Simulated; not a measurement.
Timings for C2H14AlNOSi2: PBE, CCSD(T) and more

C2H14AlNOSi2 has 21 atoms, and is taken here as neutral and with spin multiplicity 1. A run at the CCSD(T)/def2-TZVPP level (446 basis functions) took 41 s, on one NVIDIA H100 GPU and 4 threads of an AMD EPYC 7R13 (Zen 3).

Neighbour distances include: Al–O 1.86 Å, Si–N 1.72 to 1.73 Å, Al–N 1.82 Å, Al–C 1.94 to 2.12 Å. The geometry comes from a search for a transition state. Single points, computed with an electronic-structure code.

Method     Basis                       Energy (hartree)  Correlation energy (hartree)  HOMO–LUMO gap (eV)  Wall time  Hardware                                            Notes
LDA        def2-TZVPP (446 functions)  −1031.05285       –                             –                   4.6 s      1 × NVIDIA H100 + 4 threads, AMD EPYC 7R13 (Zen 3)
PBE-D4     def2-TZVPP (446 functions)  −1035.53587       –                             –                   4.0 s      1 × NVIDIA H100 + 4 threads, AMD EPYC 7R13 (Zen 3)
B97M-V     def2-TZVPP (446 functions)  −1036.00352       –                             –                   6.5 s      1 × NVIDIA H100 + 4 threads, AMD EPYC 7R13 (Zen 3)
r²SCAN-D4  def2-TZVPP (446 functions)  −1036.04797       –                             –                   4.7 s      1 × NVIDIA H100 + 4 threads, AMD EPYC 7R13 (Zen 3)
HF         STO-3G (61 functions)       −1020.82134       –                             –                   0.55 s     4 threads, AMD EPYC 7R13 (Zen 3)
B3LYP-D4   def2-TZVPP (446 functions)  −1036.34826       –                             –                   4.9 s      1 × NVIDIA H100 + 4 threads, AMD EPYC 7R13 (Zen 3)
PBE0-D4    def2-TZVPP (446 functions)  −1035.64180       –                             7.28                4.7 s      1 × NVIDIA H100 + 4 threads, AMD EPYC 7R13 (Zen 3)
ωB97M-V    def2-TZVPP (446 functions)  −1036.06722       –                             –                   8.0 s      1 × NVIDIA H100 + 4 threads, AMD EPYC 7R13 (Zen 3)
B2PLYP     def2-TZVPP (446 functions)  −1035.70126       –                             –                   7.0 s      1 × NVIDIA H100 + 4 threads, AMD EPYC 7R13 (Zen 3)  19 frozen orbitals
MP2        def2-QZVPP (858 functions)  −1034.48978       −1.27226                      –                   12 s       1 × NVIDIA H100 + 4 threads, AMD EPYC 7R13 (Zen 3)  19 frozen orbitals
RPA@PBE    def2-TZVPP (446 functions)  −1035.12814       −2.03962                      –                   8.1 s      1 × NVIDIA H100 + 4 threads, AMD EPYC 7R13 (Zen 3)  19 frozen orbitals
CCSD(T)    def2-TZVPP (446 functions)  −1034.49617       −1.31526                      –                   41 s       1 × NVIDIA H100 + 4 threads, AMD EPYC 7R13 (Zen 3)  19 frozen orbitals

No ratio to PBE-D4/def2-TZVPP is drawn for the higher levels, because of different settings or a GPU on a shared host.

The CCSD(T)/def2-TZVPP run was launched with:
    dft run in.yaml --threads 4 --pin off --events-out ev --progress --plain --max-ram 46080MiB --backend cuda --devices 0, --max-vram 37GiB

Each time is the wall time of a single run on a host shared with other jobs, which makes it rough. Other jobs may have used the GPU too. The program was a development build of December 2026, and later builds may differ in speed. Unless noted, its times include a search for a lower state from other starts. The results hold for the settings shown, and need not be converged.
